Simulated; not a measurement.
# BSi2H3F: results and run times by method

BSi2H3F has 7 atoms, and is taken here as neutral and with spin multiplicity 2. A run at the r²SCAN-D4/def2-SVP level (79 basis functions) needed 2.9 s, on 1 thread of an Intel Xeon 6975P-C (Granite Rapids). Every run below took under ten seconds.

Neighbour distances include: Si–Si 2.73 Å, Si–F 1.66 Å, B–Si 1.96 to 1.99 Å, Si–H 1.47 Å. Single points, computed with an electronic-structure code. Settings: unrestricted. Each one ran with 1 thread of an Intel Xeon 6975P-C (Granite Rapids).

| Method | Basis | Energy (hartree) | Wall time | Notes |
| --- | --- | --- | --- | --- |
| r²SCAN-D4 | def2-SVP (79 functions) | −705.02054 | 2.9 s | no search from other starts |
| HF | STO-3G (31 functions) | −695.24738 | 0.52 s |  |

No ratio is drawn from the two times, since the runs differ in settings.

The r²SCAN-D4/def2-SVP run was launched with `dft run input.yaml --threads 1 --pin off --max-ram 2610MiB --events-out events.jsonl --progress --plain --runs-dir runs`.

Each time is the wall time of a single run on a shared host, where other jobs can slow it. The times of the program are those of a development build of December 2026. Unless noted, its times include a search for a lower state from other starts. The results hold for the settings shown, and need not be converged.
